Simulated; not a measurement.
CH5FGeOS: results and run times by method

CH5FGeOS (SMILES [OH][GeH]([SH])[CH2]F) has 10 atoms, and is taken here as neutral and with spin multiplicity 1. A run at the CCSD(T)/def2-TZVPP level (253 basis functions) took 4.3 min, on 4 threads of an Arm Neoverse V1.

Neighbour distances include: Ge–S 2.22 Å, Ge–O 1.78 Å, Ge–C 1.97 Å, C–F 1.39 Å. Single points, computed with an electronic-structure code. Each run used 4 threads of an Arm Neoverse V1.

Method     Basis                       Energy (hartree)  Correlation energy (hartree)  HOMO–LUMO gap (eV)  Dipole (D)  Wall time  Notes
PBE-D4     def2-TZVPP (253 functions)  −2690.81958       –                             5.48                1.23        2.7 s      also forces
r²SCAN-D4  def2-TZVPP (253 functions)  −2691.39274       –                             6.13                1.32        5.5 s      also forces
PBE0-D4    def2-TZVPP (253 functions)  −2690.90999       –                             7.70                –           3.8 s
ωB97M-V    def2-TZVPP (253 functions)  −2691.31919       –                             11.67               1.38        13 s       also forces
ωB97X-V    def2-TZVPP (253 functions)  −2691.20780       –                             12.15               –           9.0 s
B2PLYP     def2-TZVPP (253 functions)  −2690.89448       –                             –                   –           6.5 s      17 frozen orbitals
MP2        def2-QZVPP (480 functions)  −2689.62202       −1.42910                      –                   –           25 s       17 frozen orbitals
CCSD(T)    def2-TZVPP (253 functions)  −2689.29822       −1.16832                      –                   –           4.3 min    17 frozen orbitals

At the same numerical settings on the same kind of machine, r²SCAN-D4/def2-TZVPP took about 2.0 times as long as PBE-D4/def2-TZVPP, and ωB97M-V/def2-TZVPP about 4.8 times. No ratio to PBE-D4/def2-TZVPP is drawn for the other higher levels, since the runs differ in settings.

The CCSD(T)/def2-TZVPP run was launched with:
    dft run in.yaml --threads 4 --pin off --events-out ev --progress --plain --max-ram 10444MiB

Times are wall-clock times, each measured once on a shared host, where other jobs can slow it. The times of the program are those of a development build of December 2026. Unless noted, its times include a search for a lower state from other starts. The results hold for the settings shown, and need not be converged.
